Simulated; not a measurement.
Timings for WGe: PBE, CCSDT(Q) and more

WGe has 2 atoms, and is taken here with a charge of +1 and with spin multiplicity 8, which need not be its ground state. A run at the CCSDT(Q)/def2-SVP level (64 basis functions) took 56 s, on 1 thread of an Arm Neoverse V1.

Neighbour distances: W–Ge 2.57 Å. Single points, run with an electronic-structure code. Settings: core potential.

Method    Basis                       Energy (hartree)  Correlation energy (hartree)  Wall time  Hardware                                            Notes
BLYP      def2-SVP (64 functions)     −2143.41524       –                             14 s       1 thread, Arm Neoverse V1                           unrestricted
PBE       def2-SVP (64 functions)     −2143.09844       –                             11 s       1 thread, Arm Neoverse V1                           unrestricted
r²SCAN    def2-SVP (64 functions)     −2143.41720       –                             42 s       1 thread, Arm Neoverse V1                           unrestricted; also forces
HF        def2-SVP (64 functions)     −2141.19513       –                             2.4 s      1 thread, Arm Neoverse V1                           unrestricted
B3LYP     def2-SVP (64 functions)     −2143.43477       –                             5.5 s      1 thread, Arm Neoverse V1                           unrestricted
r²SCAN0   def2-SVP (64 functions)     −2143.34848       –                             11 s       1 thread, Arm Neoverse V1                           unrestricted
ωB97M-V   def2-SVP (64 functions)     −2143.17147       –                             22 s       1 thread, Arm Neoverse V1                           unrestricted; also forces
B2PLYP    def2-SVP (64 functions)     −2142.75169       –                             7.5 s      1 thread, Arm Neoverse V1                           18 frozen orbitals; unrestricted
MP2       def2-SVP (64 functions)     −2141.28835       −0.10184                      0.48 s     1 thread, Arm Neoverse V1                           18 frozen orbitals; restricted open-shell; no search from other starts; density fitting
RPA@PBE   def2-SVP (64 functions)     −2141.39708       −0.23269                      16 s       1 thread, Arm Neoverse V1                           18 frozen orbitals; unrestricted
CCSD(T)   def2-SVP (64 functions)     −2141.31796       −0.12283                      29 s       1 thread, Arm Neoverse V1                           18 frozen orbitals; unrestricted; also forces
CCSD(T)   def2-TZVPP (104 functions)  −2141.62239       −0.15996                      21 s       1 × NVIDIA H100 + 2 threads, AMD EPYC 7R13 (Zen 3)  18 frozen orbitals; restricted open-shell
CCSDT(Q)  def2-SVP (64 functions)     −2141.31908       −0.12395                      56 s       1 thread, Arm Neoverse V1                           18 frozen orbitals; unrestricted

No ratio to PBE/def2-SVP is drawn for the higher levels, because of different hardware or settings or searches for a lower state. CCSDT(Q)/def2-SVP lies 1.12 millihartree below CCSD(T)/def2-SVP.

The CCSDT(Q)/def2-SVP run was launched with:
    dft run in.yaml --threads 1 --pin off --events-out ev --progress --plain --max-ram 2393MiB

Each time is the wall time of a single run on a host shared with other jobs, which makes it rough. Other jobs may have used the GPU too. The times of the program are those of a development build of December 2026. Unless noted, its times include a search for a lower state from other starts. Results belong to these settings; their convergence is not shown here.
